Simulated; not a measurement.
# How long does r²SCAN take for MgZr30O64?

The system is a supercell of composition MgZr30O64 with a charge of −4 per cell. A run at the r²SCAN level (95 atoms, 1×1×1 k mesh) took 17 s, on 8 threads of an Intel Xeon Platinum 8488C (Sapphire Rapids). Every run below took under a minute.

Cell: 95 atoms, edges of 10.241, 10.241 and 10.568 Å, angles of 90°, 11.67 Å³ per atom. Single points with forces, run with an electronic-structure code. Settings: no spin polarisation. Each run used 8 threads of an Intel Xeon Platinum 8488C (Sapphire Rapids).

| Method | Basis | k mesh | Gap (eV) | Largest force (eV/Å) | Wall time |
| --- | --- | --- | --- | --- | --- |
| PBE | PAW (an earlier set), 420 eV | 1×1×1 shifted | 0.06 | 0.241 | 14 s |
| r²SCAN | PAW (an earlier set), 500 eV | 1×1×1 | 0.05 | 0.137 | 17 s |

No cost ratio is given, since the runs differ in settings.

The r²SCAN run was launched with `dft run input.yaml --threads 8 --pin off --max-ram 19783MiB --backend cpu --events-out ev --progress --plain --runs-dir out`.

Times are wall-clock times, each measured once on a host shared with other jobs, which makes it rough. The program was a development build of December 2026, and later builds may differ in speed. Gaps lie between the cell's highest filled and lowest empty level on the k mesh. The results hold for the settings shown, and need not be converged.
